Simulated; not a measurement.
What r²SCAN and CCSD(T) cost for C2H8FNSi2

C2H8FNSi2 (SMILES C=C[SiH2]N[SiH2]F) has 14 atoms, and is taken here as neutral and with spin multiplicity 1. A run at the CCSD(T)/def2-SVP level (132 basis functions) needed 41 s, on 2 threads of an Intel Xeon at 2.5 GHz (Skylake/Cascade Lake). Every run below took under a minute.

Neighbour distances include: Si–F 1.65 Å, Si–N 1.73 to 1.77 Å, Si–C 1.88 Å, C–C 1.35 Å. Single points, computed with an electronic-structure code. Each run used 2 threads of an Intel Xeon at 2.5 GHz (Skylake/Cascade Lake).

Method   Basis                       Energy (hartree)  Correlation energy (hartree)  Wall time  Notes
MP2      def2-TZVPP (320 functions)  −813.40815        −1.03099                      29 s       14 frozen orbitals
CCSD(T)  def2-SVP (132 functions)    −812.78543        −0.90339                      41 s       14 frozen orbitals

No ratio is drawn from the two times, since the runs differ in settings.

Another geometry was used too. Neighbour distances include: Si–F 1.61 Å, Si–N 1.72 to 1.74 Å, Si–C 1.89 Å, C–C 1.32 Å. Single point, computed with an electronic-structure code. Settings: def2-SVP (132 functions); no search from other starts. r²SCAN-D4 took 5.1 s on 2 threads of an Intel Xeon at 2.5 GHz (Skylake/Cascade Lake). Result: energy −814.14548 hartree, HOMO–LUMO gap 5.38 eV.

The CCSD(T)/def2-SVP run was launched with:
    dft run input.yaml --threads 2 --pin off --max-ram 5220MiB --events-out events.jsonl --progress --plain --runs-dir runs

Times are wall-clock times, each measured once on a shared host, where other jobs can slow it. The program was a development build of December 2026, and later builds may differ in speed. Unless noted, its times include a search for a lower state from other starts. The results hold for the settings shown, and need not be converged.
